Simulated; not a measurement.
# Rb2MoN2: results and run times by method

The system is a crystal of composition Rb2MoN2. A run at the r²SCAN level (10 atoms, 12×12×2 k mesh) finished in 85 s, on 1 thread of an Arm Neoverse V2. Every run below took under five minutes.

Starting cell: 10 atoms, space group P6_3/mmc, edges of 3.130, 3.130 and 22.482 Å, angles of 90°, 90° and 120°, 19.07 Å³ per atom. Relaxation of cell and atoms, computed with an electronic-structure code. Further output: fields on a grid. Settings: plane waves to 420 eV with PAW; a 12×12×2 k mesh; no spin polarisation. PBE took 3.9 min on 1 thread of an Arm Neoverse V2. Result: relaxed volume 19.50 Å³/atom, gap 0.05 eV.

Another cell: 10 atoms, space group P6_3/mmc, edges of 3.138, 3.138 and 22.866 Å, angles of 90°, 90° and 120°, 19.50 Å³ per atom. Single point with forces and stress, run with an electronic-structure code. Settings: plane waves to 500 eV with PAW; a 12×12×2 k mesh; no spin polarisation. r²SCAN took 85 s on 1 thread of an Arm Neoverse V2. Result: gap 0.18 eV, pressure −1.6 GPa, largest force 0.063 eV/Å.

The r²SCAN run was launched with `dft run input.yaml --threads 1 --pin off --max-ram 2560MiB --backend cpu --events-out ev --progress --plain --runs-dir out`.

Each time is the wall time of a single run on a shared host, where other jobs can slow it. The program was a development build of December 2026, and later builds may differ in speed. Gaps are read on the k mesh, which can miss the band edges. The results hold for the settings shown, and need not be converged.
